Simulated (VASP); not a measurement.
How long does r²SCAN take for ThOs?

The system is a crystal of composition ThOs. A run at the r²SCAN level (2 atoms, 10×10×10 k mesh) needed 4.4 min in VASP, with 1 MPI rank on an Intel Xeon.

Cell: 2 atoms, space group Pm-3m, edges of 3.570 Å, angles of 90°, 22.75 Å³ per atom. Single points, computed with VASP 6.6.1. Settings: no spin polarisation. Each one ran with 1 MPI rank on an Intel Xeon.

Method  Basis                 k mesh    Gap (eV)  Pressure (GPa)  Wall time  Notes
PBE     PAW (Os, Th), 600 eV  6×6×6     none      0.2             18 s
r²SCAN  PAW (Os, Th), 800 eV  10×10×10  none      −0.8            4.4 min    also fields on a grid

No ratio is drawn from the two times, since the runs differ in settings. The time of r²SCAN includes a first step with PBE, which took 51 s.

Each step of the r²SCAN run was launched with:
    mpirun -np 1 vasp_std > vasp.out

Each time is the wall time of a single run on a host shared with other jobs, which makes it rough. Results belong to these settings; their convergence is not shown here.
